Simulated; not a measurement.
# How long does CCSD(T) take for CH5ClSSi?

CH5ClSSi (SMILES S[SiH2]CCl) has 9 atoms, and is taken here as neutral and with spin multiplicity 1. A run at the CCSD(T)/def2-TZVPP level (227 basis functions) needed 67 s, on 2 threads of an Intel Xeon Platinum 8488C (Sapphire Rapids).

Neighbour distances include: Si–S 2.14 Å, C–Cl 1.79 Å, Si–C 1.88 Å, S–H 1.34 Å. Single points, run with an electronic-structure code. Each one ran with 2 threads of an Intel Xeon Platinum 8488C (Sapphire Rapids).

| Method | Basis | Energy (hartree) | Correlation energy (hartree) | HOMO–LUMO gap (eV) | Dipole (D) | Wall time | Notes |
| --- | --- | --- | --- | --- | --- | --- | --- |
| LDA | def2-TZVPP (227 functions) | −1184.66502 | – | 5.24 | – | 1.4 s |  |
| BLYP-D4 | def2-TZVPP (227 functions) | −1189.05968 | – | 5.32 | – | 2.0 s |  |
| B97M-V | def2-TZVPP (227 functions) | −1188.78676 | – | 6.01 | – | 7.5 s |  |
| r²SCAN-D4 | def2-TZVPP (227 functions) | −1188.97320 | – | 5.98 | 1.40 | 4.6 s | also forces |
| HSE06-D4 | def2-TZVPP (227 functions) | −1188.60090 | – | 6.76 | – | 3.8 s |  |
| PBE0-D4 | def2-TZVPP (227 functions) | −1188.62572 | – | 7.54 | – | 3.5 s |  |
| ωB97X-V | def2-TZVPP (227 functions) | −1188.89690 | – | 11.94 | – | 8.0 s |  |
| B2PLYP | def2-TZVPP (227 functions) | −1188.66227 | – | – | – | 5.5 s | 16 frozen orbitals |
| MP2 | def2-QZVPP (417 functions) | −1187.58434 | −0.72263 | – | – | 23 s | 16 frozen orbitals |
| RPA@PBE | def2-TZVPP (227 functions) | −1187.92976 | −1.15514 | – | – | 6.0 s | 16 frozen orbitals |
| CCSD(T) | def2-TZVPP (227 functions) | −1187.58397 | −0.75729 | – | – | 67 s | 16 frozen orbitals |

At the same numerical settings on the same kind of machine, B2PLYP/def2-TZVPP took about 3.9 times as long as LDA/def2-TZVPP, RPA@PBE/def2-TZVPP about 4.3 times and CCSD(T)/def2-TZVPP about 48 times. No ratio to LDA/def2-TZVPP is drawn for r²SCAN-D4/def2-TZVPP or MP2/def2-QZVPP, since the runs differ in settings.

The CCSD(T)/def2-TZVPP run was launched with `dft run in.yaml --threads 2 --pin off --events-out ev --progress --plain --max-ram 4352MiB`.

Each time is the wall time of a single run on a shared host, where other jobs can slow it. The times of the program are those of a development build of December 2026. Unless noted, its times include a search for a lower state from other starts. The results hold for the settings shown, and need not be converged.
